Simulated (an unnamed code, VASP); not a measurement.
# What LDA and r²SCAN cost for Ti5Si10

The system is a slab of composition Ti5Si10.

Cell: 15 atoms, edges of 4.760, 4.760 and 23.516 Å, angles of 90°, 90° and 119.7°. Single point with forces and stress, run with VASP 6.6.1. Settings: plane waves to 440 eV with PAW (Si, Ti_sv); an 8×8×1 k mesh; no spin polarisation; r²SCAN. Result: no gap, largest force 0.026 eV/Å.

r²SCAN includes a first step with PBE.

Starting cell: 15 atoms, edges of 4.760, 4.760 and 23.516 Å, angles of 90°, 90° and 119.7°. Its atoms' positions may differ from those above. Relaxation of the atoms, computed with the unnamed code. Further output: fields on a grid. Settings: plane waves to 500 eV with PAW; an 8×8×1 k mesh; no spin polarisation. r²SCAN took 9.1 min on 2 threads of an Intel Xeon Platinum 8488C (Sapphire Rapids). Result: no gap.

Another structure of this composition: 15 atoms, edges of 4.760, 4.760 and 28.990 Å, angles of 90°, 90° and 119.8°. Single point with forces and fields on a grid, run with the unnamed code. Settings: plane waves to 600 eV with PAW; a 6×6×1 k mesh; no spin polarisation. LDA-D3(BJ) took 68 s on 2 threads of an Arm Neoverse V1. Result: no gap, largest force 0.747 eV/Å.

The forces show that the atoms are well away from equilibrium.

Each step of the r²SCAN (VASP) run was launched with `mpirun -np 1 vasp_std > vasp.out`.

Each time is the wall time of a single run on a host shared with other jobs, which makes it rough. The times of the unnamed code are those of a development build of December 2026. The results hold for the settings shown, and need not be converged.
